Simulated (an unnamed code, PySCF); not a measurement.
# Timings for InPH3F3: PBE, CCSD(T) and more

InPH3F3 (SMILES [F][In-]([F])([F])[PH3+]) has 8 atoms, and is taken here as neutral and with spin multiplicity 1. A run at the CCSD(T)/def2-TZVPP level (227 basis functions) took 5.3 min in the unnamed code, on 4 threads of an Intel Xeon at 2.5 GHz.

Neighbour distances: In–P 2.69 Å, In–F 1.94 to 1.95 Å, P–H 1.41 Å. Single points, computed with the unnamed code. Settings: core potential. Each one ran with 4 threads of an Intel Xeon at 2.5 GHz.

| Method | Basis | Energy (hartree) | Correlation energy (hartree) | HOMO–LUMO gap (eV) | Dipole (D) | Wall time | Notes |
| --- | --- | --- | --- | --- | --- | --- | --- |
| LDA | def2-TZVPP (227 functions) | −829.55029 | – | 5.15 | – | 6.0 s |  |
| revPBE-D4 | def2-TZVPP (227 functions) | −832.95379 | – | 5.36 | – | 7.6 s |  |
| B97M-V | def2-TZVPP (227 functions) | −832.86492 | – | 5.97 | – | 23 s |  |
| r²SCAN-D4 | def2-TZVPP (227 functions) | −832.98592 | – | 6.00 | 6.46 | 14 s | also forces |
| CAM-B3LYP-D4 | def2-TZVPP (227 functions) | −832.98914 | – | 10.22 | – | 16 s |  |
| HSE06-D4 | def2-TZVPP (227 functions) | −832.62392 | – | 7.13 | – | 14 s |  |
| PBE0-D4 | def2-TZVPP (227 functions) | −832.64490 | – | 7.90 | – | 11 s |  |
| B2PLYP | def2-TZVPP (227 functions) | −832.56716 | – | – | – | 21 s | 12 frozen orbitals |
| MP2 | def2-QZVPP (413 functions) | −831.76343 | −1.48147 | – | – | 47 s | 12 frozen orbitals |
| RPA@PBE | def2-TZVPP (227 functions) | −831.99152 | −1.82972 | – | – | 22 s | 12 frozen orbitals |
| CCSD(T) | def2-TZVPP (227 functions) | −831.50898 | −1.25446 | – | – | 5.3 min | 12 frozen orbitals |

On like hardware and at like settings, RPA@PBE/def2-TZVPP took about as long as B97M-V/def2-TZVPP, and CCSD(T)/def2-TZVPP about 14 times as long. No ratio to B97M-V/def2-TZVPP is drawn for the other higher levels, because of different settings or possibly different loads on the hosts.

Another geometry was used too. Neighbour distances: In–P 2.68 Å, In–F 1.94 to 1.95 Å, P–H 1.41 Å. Single points, run with PySCF 2.14.0. Settings: density fitting; core potential. Each one ran with 2 threads of an Arm Neoverse V2.

| Method | Basis | Energy (hartree) | Correlation energy (hartree) | HOMO–LUMO gap (eV) | Dipole (D) | Notes |
| --- | --- | --- | --- | --- | --- | --- |
| PBE-D4 | def2-TZVPP (227 functions) | −832.62204 | – | 5.31 | 6.21 |  |
| r²SCAN-D4 | def2-TZVPP (227 functions) | −832.98645 | – | 5.99 | 6.37 |  |
| ωB97M-V | def2-TZVPP (227 functions) | −832.90820 | – | 12.05 | 6.30 |  |
| PBE-QIDH | def2-TZVPP (227 functions) | −832.31964 | – | – | – | 12 frozen orbitals |
| MP2 | def2-TZVPP (227 functions) | −831.45737 | −1.20251 | – | – | 12 frozen orbitals |
| CCSD(T) | def2-SVP (101 functions) | −830.56014 | −0.82524 | – | – | 12 frozen orbitals |

The CCSD(T)/def2-TZVPP run was launched with `dft run in.yaml --threads 4 --pin off --events-out ev --progress --plain --max-ram 10444MiB`.

Times are wall-clock times, each measured once on a shared host, where other jobs can slow it. The times of the unnamed code are those of a development build of December 2026. Unless noted, its times include a search for a lower state from other starts. The results hold for the settings shown, and need not be converged.
